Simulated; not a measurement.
# CHBN at 12 levels of theory: results, times and hardware

CHBN has 4 atoms, and is taken here with a charge of +1 and with spin multiplicity 5, which need not be its ground state. A run at the CCSDT(Q)/cc-pVDZ level (47 basis functions) finished in 1.7 min, on 1 thread of an AMD EPYC.

Neighbour distances: C–N 1.25 Å, B–N 1.28 Å, B–H 1.17 Å. Single points, computed with an electronic-structure code. Each run used 1 thread of an AMD EPYC.

| Method | Basis | Energy (hartree) | Correlation energy (hartree) | Wall time | Notes |
| --- | --- | --- | --- | --- | --- |
| PBE | cc-pVDZ (47 functions) | −117.45038 | – | 6.5 s | unrestricted |
| r²SCAN | cc-pVDZ (47 functions) | −117.55467 | – | 13 s | unrestricted; also forces |
| HF | cc-pVDZ (47 functions) | −117.01791 | – | 1.7 s | unrestricted |
| B3LYP | cc-pVDZ (47 functions) | −117.60681 | – | 4.5 s | unrestricted |
| CAM-B3LYP | cc-pVDZ (47 functions) | −117.53556 | – | 5.5 s | unrestricted |
| r²SCANh | cc-pVDZ (47 functions) | −117.55006 | – | 8.0 s | unrestricted |
| B2PLYP | cc-pVDZ (47 functions) | −117.48406 | – | 8.0 s | 3 frozen orbitals; unrestricted |
| MP2 | 6-31G* (47 functions) | −117.23635 | −0.22275 | 4.4 s | 3 frozen orbitals; unrestricted; also forces |
| RPA@PBE | cc-pVDZ (47 functions) | −117.41453 | −0.42612 | 10 s | 3 frozen orbitals; unrestricted |
| SC-NEVPT2(12,11) | cc-pVDZ (47 functions) | −117.23357 | – | 30 s | frozen core; restricted open-shell |
| CCSD(T) | cc-pVDZ (47 functions) | −117.28007 | −0.26216 | 15 s | 3 frozen orbitals; unrestricted; also forces |
| CCSDT(Q) | cc-pVDZ (47 functions) | −117.28199 | −0.26408 | 1.7 min | 3 frozen orbitals; unrestricted |

No ratio to PBE/cc-pVDZ is drawn for the higher levels, because of different settings or searches for a lower state. CCSDT(Q)/cc-pVDZ lies 1.92 millihartree below CCSD(T)/cc-pVDZ.

The CCSDT(Q)/cc-pVDZ run was launched with `dft run in.yaml --threads 1 --pin off --events-out ev --progress --plain --max-ram 2393MiB`.

Each time is the wall time of a single run on a host shared with other jobs, which makes it rough. The times of the program are those of a development build of December 2026. Unless noted, its times include a search for a lower state from other starts. The results hold for the settings shown, and need not be converged.
